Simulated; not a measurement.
# Timings for C5H6O4: r²SCAN, CCSD(T) and more

C5H6O4 (SMILES COC(=O)C=CC(=O)O) has 15 atoms, and is taken here as neutral and with spin multiplicity 1. A run at the CCSD(T)/def2-SVP level (156 basis functions) finished in 68 s, on 4 threads of an Arm Neoverse V1.

Neighbour distances: C–O 1.22 to 1.43 Å, C–C 1.35 to 1.49 Å, O–H 0.98 Å, C–H 1.10 to 1.11 Å. Single points, computed with an electronic-structure code. Each one ran with 4 threads of an Arm Neoverse V1.

| Method | Basis | Energy (hartree) | Correlation energy (hartree) | Wall time | Notes |
| --- | --- | --- | --- | --- | --- |
| MP2 | def2-TZVPP (363 functions) | −494.21445 | −1.72098 | 13 s | 9 frozen orbitals |
| CCSD(T) | def2-SVP (156 functions) | −493.38748 | −1.47436 | 68 s | 9 frozen orbitals |

No cost ratio is given, since the runs differ in settings.

Another geometry was used too. Neighbour distances: C–O 1.20 to 1.42 Å, C–C 1.33 to 1.48 Å, O–H 0.97 Å, C–H 1.08 to 1.09 Å. Single point, run with an electronic-structure code. Settings: def2-SVP (156 functions); no search from other starts. r²SCAN-D4 took 2.1 s on 4 threads of an Arm Neoverse V1. Result: energy −494.41951 hartree.

The CCSD(T)/def2-SVP run was launched with `dft run input.yaml --threads 4 --pin off --max-ram 7830MiB --events-out events.jsonl --progress --plain --runs-dir runs`.

Times are wall-clock times, each measured once on a shared host, where other jobs can slow it. The program was a development build of December 2026, and later builds may differ in speed. Unless noted, its times include a search for a lower state from other starts. Results belong to these settings; their convergence is not shown here.
